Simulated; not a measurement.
# Si9PH15 at 10 levels of theory: results, times and hardware

Si9PH15 has 25 atoms, and is taken here as neutral and with spin multiplicity 1. A run at the CCSD(T)/def2-TZVPP level finished in 2.0 min, on one NVIDIA H100 GPU and 4 threads of an AMD EPYC 7R13 (Zen 3). Every run below took under five minutes.

Neighbour distances: Si–P 2.27 Å, Si–Si 2.35 to 2.37 Å, P–H 1.43 Å, Si–H 1.50 Å. Single points, computed with an electronic-structure code. Settings: def2-TZVPP. Each run used one NVIDIA H100 GPU and 4 threads of an AMD EPYC 7R13 (Zen 3).

| Method | Energy (hartree) | Dipole (D) | Wall time | Notes |
| --- | --- | --- | --- | --- |
| LDA | −2944.22176 | 0.60 | 3.9 s | also forces |
| PBE-D4 | −2954.51747 | 0.56 | 4.2 s | also forces |
| B97M-V | −2955.25157 | 0.57 | 5.9 s | also forces |
| r²SCAN-D4 | −2955.73673 | 0.61 | 4.2 s | also forces |
| B3LYP-D4 | −2956.24481 | 0.57 | 3.5 s | also forces |
| PBE0-D4 | −2954.80834 | 0.62 | 3.9 s | also forces |
| ωB97M-V | −2955.72908 | 0.57 | 6.2 s | also forces |
| PBE-QIDH | −2953.90110 | – | 4.2 s |  |
| MP2 | −2951.25842 | – | 3.3 s |  |
| CCSD(T) | −2951.48522 | – | 2.0 min |  |

No ratio to PBE-D4 is drawn for the higher levels, because of different settings or a GPU on a shared host.

Times are wall-clock times, each measured once on a host shared with other jobs, which makes it rough. Other jobs may have used the GPU too. The program was a development build of December 2026, and later builds may differ in speed. Unless noted, its times include a search for a lower state from other starts. Results belong to these settings; their convergence is not shown here.
